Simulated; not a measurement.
# Timings for C2HBrClF3: PBE, PBE0 and more

C2HBrClF3 (SMILES FC(F)(F)C(Cl)Br) has 8 atoms, and is taken here as neutral and with spin multiplicity 1. A run at the PBE0-D4/def2-SVP level (125 basis functions) finished in 3.1 s, on 4 threads of an Arm Neoverse V1. Every run below took under a minute.

Neighbour distances include: C–Br 1.93 Å, C–Cl 1.75 Å, C–F 1.32 to 1.33 Å, C–C 1.53 Å. Single points, computed with an electronic-structure code. Each run used 4 threads of an Arm Neoverse V1.

| Method | Basis | Energy (hartree) | Wall time | Notes |
| --- | --- | --- | --- | --- |
| LDA | def2-TZVPP | −3403.26544 | 3.2 s |  |
| PBE-D4 | def2-TZVPP | −3409.94375 | 3.0 s |  |
| r²SCAN-D4 | def2-TZVPP | −3410.67695 | 6.5 s |  |
| B3LYP-D4 | def2-TZVPP | −3410.93024 | 4.8 s |  |
| PBE0-D4 | def2-SVP (125 functions) | −3409.14706 | 3.1 s |  |
| ωB97M-V | def2-TZVPP | −3410.62620 | 13 s |  |
| B2PLYP | def2-TZVPP | −3410.14432 | 9.9 s | 19 frozen orbitals |

At the same numerical settings on the same kind of machine, r²SCAN-D4/def2-TZVPP took about 2.2 times as long as PBE-D4/def2-TZVPP, ωB97M-V/def2-TZVPP about 4.4 times and B2PLYP/def2-TZVPP about 3.4 times. No ratio to PBE-D4/def2-TZVPP is drawn for PBE0-D4/def2-SVP, since the runs differ in settings.

The PBE0-D4/def2-SVP run was launched with `dft run input.yaml --threads 4 --pin off --max-ram 10240MiB --backend cpu --events-out ev --progress --plain --runs-dir out`.

Times are wall-clock times, each measured once on a host shared with other jobs, which makes it rough. The times of the program are those of a development build of December 2026. Unless noted, its times include a search for a lower state from other starts. The results hold for the settings shown, and need not be converged.
